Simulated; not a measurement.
# How long does HSE06 take for MgGa15N15?

The system is a supercell of composition MgGa15N15 with a charge of −1 per cell. A run at the HSE06 level (31 atoms, 1×1×1 shifted k mesh) needed 53 s, on one NVIDIA H100 GPU and 2 threads of an AMD EPYC 7R13 (Zen 3), building on an earlier run. Every run below took under a minute.

Cell: 31 atoms, edges of 6.437, 6.437 and 10.487 Å, angles of 90°, 90° and 120°, 12.14 Å³ per atom. Single points with forces, run with an electronic-structure code. Settings: a 1×1×1 shifted k mesh; spin-polarised; total moment held. Each one ran with one NVIDIA H100 GPU and 2 threads of an AMD EPYC 7R13 (Zen 3).
- PBE (plane waves to 550 eV with PAW (an earlier set)): 8.3 s; gap 0.56 eV, largest force 0.028 eV/Å, net moment 1.00 μB
- r²SCAN (plane waves to 500 eV with PAW (an earlier set)): 8.7 s; gap 1.01 eV, largest force 0.240 eV/Å, net moment 1.00 μB
- HSE06 (plane waves to 420 eV with PAW (an earlier set); started from an earlier run; also populations, field gradients and analysis of states): 53 s; gap 1.48 eV, largest force 0.342 eV/Å, net moment 1.00 μB

No ratio to PBE is drawn for r²SCAN or HSE06, since the runs differ in settings. At one k point in this cell, the results of HSE06 may be off.

Each time is the wall time of a single run on a host shared with other jobs, which makes it rough. Other jobs may have used the GPU too. The times of the program are those of a development build of December 2026. With spin, its times can include a search for a lower state. Gaps lie between the cell's highest filled and lowest empty level on the k mesh. The 1×1×1 mesh is coarse, and a denser one would cost more. The results hold for the settings shown, and need not be converged.
